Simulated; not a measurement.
# What B3LYP and B2GP-PLYP cost for C10H18CoO6

C10H18CoO6 has 35 atoms, and is taken here with a charge of +1 and with spin multiplicity 1. A run at the B2GP-PLYP/cc-pVDZ level (357 basis functions) finished in 20 s, on one NVIDIA H100 GPU and 2 threads of an AMD EPYC 7R13 (Zen 3).

Neighbour distances include: Co–O 2.01 to 2.21 Å, C–O 1.27 Å, C–C 1.41 to 1.51 Å, O–H 0.97 Å. Single points with forces, run with an electronic-structure code. Each one ran with one NVIDIA H100 GPU and 2 threads of an AMD EPYC 7R13 (Zen 3).

| Method | Basis | Energy (hartree) | Wall time | Notes |
| --- | --- | --- | --- | --- |
| B3LYP-D4 | def2-SVP (345 functions) | −2225.18914 | 7.5 s |  |
| B2GP-PLYP | cc-pVDZ (357 functions) | −2224.61650 | 20 s | 21 frozen orbitals; no search from other starts |

No ratio is drawn from the two times, since the runs differ in settings.

The B2GP-PLYP/cc-pVDZ run was launched with `dft run in.yaml --threads 2 --pin off --events-out ev --progress --plain --max-ram 22528MiB --backend cuda --devices 0, --max-vram 18GiB`.

Times are wall-clock times, each measured once on a host shared with other jobs, which makes it rough. Other jobs may have used the GPU too. The times of the program are those of a development build of December 2026. Unless noted, its times include a search for a lower state from other starts. Results belong to these settings; their convergence is not shown here.
